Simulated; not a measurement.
# Timings for Ga3N4: PBE, PBE0 and more

Ga3N4 has 7 atoms, and is taken here as neutral and with spin multiplicity 2. A run at the PBE0-D4/def2-TZVPD level (310 basis functions) needed 1.7 min, on 4 threads of an Arm Neoverse V1. Every run below took under five minutes.

Neighbour distances: Ga–N 2.13 Å, N–N 1.33 Å. Single points, computed with an electronic-structure code. Settings: def2-TZVPD (310 functions); unrestricted; no search from other starts. Each run used 4 threads of an Arm Neoverse V1.
- PBE-D4 (started from an earlier run): 15 s; energy −5992.51146 hartree
- HF (started from an earlier run): 54 s; energy −5987.49156 hartree
- PBE0-D4: 1.7 min; energy −5992.58010 hartree

No ratio to PBE-D4 is drawn for PBE0-D4, since the runs differ in settings.

The PBE0-D4 run was launched with `dft run in.yaml --threads 4 --pin off --events-out ev --progress --plain --max-ram 4787MiB`.

Each time is the wall time of a single run on a shared host, where other jobs can slow it. The program was a development build of December 2026, and later builds may differ in speed. The results hold for the settings shown, and need not be converged.
